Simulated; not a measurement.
# Ga3P3H6: results and run times by method

Ga3P3H6 has 12 atoms, and is taken here as neutral and with spin multiplicity 1. A run at the CCSD(T)/def2-SVP level (180 basis functions) finished in 65 s, on 4 threads of an Intel Xeon at 2.7 GHz, building on an earlier run.

Neighbour distances: Ga–P 2.31 to 2.33 Å, Ga–H 1.57 Å, P–H 1.43 to 1.44 Å. Single points, computed with an electronic-structure code. Settings: no search from other starts. Each one ran with 4 threads of an Intel Xeon at 2.7 GHz.

| Method | Basis | Energy (hartree) | Correlation energy (hartree) | HOMO–LUMO gap (eV) | Wall time | Notes |
| --- | --- | --- | --- | --- | --- | --- |
| PBE-D4 | def2-TZVP (291 functions) | −6801.01560 | – | 2.89 | 5.0 s | started from an earlier run |
| r²SCAN-D4 | def2-TZVP (291 functions) | −6802.24817 | – | 3.24 | 11 s | started from an earlier run |
| HF | STO-3G (87 functions) | −6716.97578 | – | 10.03 | 2.4 s |  |
| B3LYP-D4 | def2-TZVP (291 functions) | −6802.58193 | – | 4.15 | 14 s | started from an earlier run |
| BHLYP-D4 | def2-TZVP (291 functions) | −6802.28386 | – | 6.13 | 16 s | started from an earlier run |
| r²SCANh-D4 | def2-TZVP (291 functions) | −6802.21008 | – | 3.85 | 17 s | started from an earlier run |
| MP2 | def2-TZVP (291 functions) | −6796.67581 | −1.11663 | – | 14 s | 42 frozen orbitals; started from an earlier run |
| RPA@PBE | def2-TZVP (291 functions) | −6797.24704 | −1.82254 | – | 14 s | 42 frozen orbitals; started from an earlier run |
| CCSD(T) | def2-SVP (180 functions) | −6795.52985 | −1.06723 | – | 65 s | 42 frozen orbitals; started from an earlier run |

No ratio to PBE-D4/def2-TZVP is drawn for the higher levels, because of different settings or a start from an earlier run.

The CCSD(T)/def2-SVP run was launched with `dft run in.yaml --threads 4 --pin off --events-out ev --progress --plain --max-ram 4787MiB`.

Each time is the wall time of a single run on a shared host, where other jobs can slow it. The program was a development build of December 2026, and later builds may differ in speed. The results hold for the settings shown, and need not be converged.
